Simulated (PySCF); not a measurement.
How long does r²SCAN take for CHNY?

CHNY has 4 atoms, and is taken here with a charge of +3 and with spin multiplicity 1. A run at the r²SCAN level (64 basis functions) needed 8.5 s in PySCF, on 2 threads of an Intel Xeon at 2.5 GHz (Skylake/Cascade Lake), building on an earlier run.

Neighbour distances: Y–N 2.17 Å, C–N 1.17 Å, C–H 1.12 Å. Single points with forces, computed with PySCF 2.14.0. Settings: Y def2-SVP with ECP28, N def2-SVP, C def2-SVP, H def2-SVP (64 functions); density fitting; started from an earlier run. Each run used 2 threads of an Intel Xeon at 2.5 GHz (Skylake/Cascade Lake).

Method  Energy (hartree)  HOMO–LUMO gap (eV)  Wall time
BP86    −130.38080        4.81                7.4 s
r²SCAN  −130.30563        5.52                8.5 s

No cost ratio is given, because of a start from an earlier run.

The r²SCAN run was launched with:
    OMP_NUM_THREADS=2 python run.py

Each time is the wall time of a single run on a host shared with other jobs, which makes it rough. Results belong to these settings; their convergence is not shown here.
